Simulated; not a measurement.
# CH2F3Si at 2 levels of theory: results, times and hardware

CH2F3Si (SMILES F[SiH+]C(F)F) has 7 atoms, and is taken here with a charge of +1 and with spin multiplicity 1. A run at the r²SCAN-D4/def2-SVP level (84 basis functions) needed 1.8 s, on 1 thread of an Intel Xeon Platinum 8259CL (Cascade Lake). Every run below took under ten seconds.

Neighbour distances include: Si–F 1.57 Å, Si–C 1.98 Å, C–F 1.34 Å, Si–H 1.45 Å. Single points, computed with an electronic-structure code. Hardware for each run: 1 thread of an Intel Xeon Platinum 8259CL (Cascade Lake).
- r²SCAN-D4 (def2-SVP, 84 functions; no search from other starts): 1.8 s; energy −627.47477 hartree, HOMO–LUMO gap 3.51 eV
- HF (STO-3G, 31 functions): 0.26 s; energy −618.05196 hartree

No ratio is drawn from the two times, since the runs differ in settings.

The r²SCAN-D4/def2-SVP run was launched with `dft run input.yaml --threads 1 --pin off --max-ram 2610MiB --events-out events.jsonl --progress --plain --runs-dir runs`.

Each time is the wall time of a single run on a host shared with other jobs, which makes it rough. The times of the program are those of a development build of December 2026. Unless noted, its times include a search for a lower state from other starts. Results belong to these settings; their convergence is not shown here.
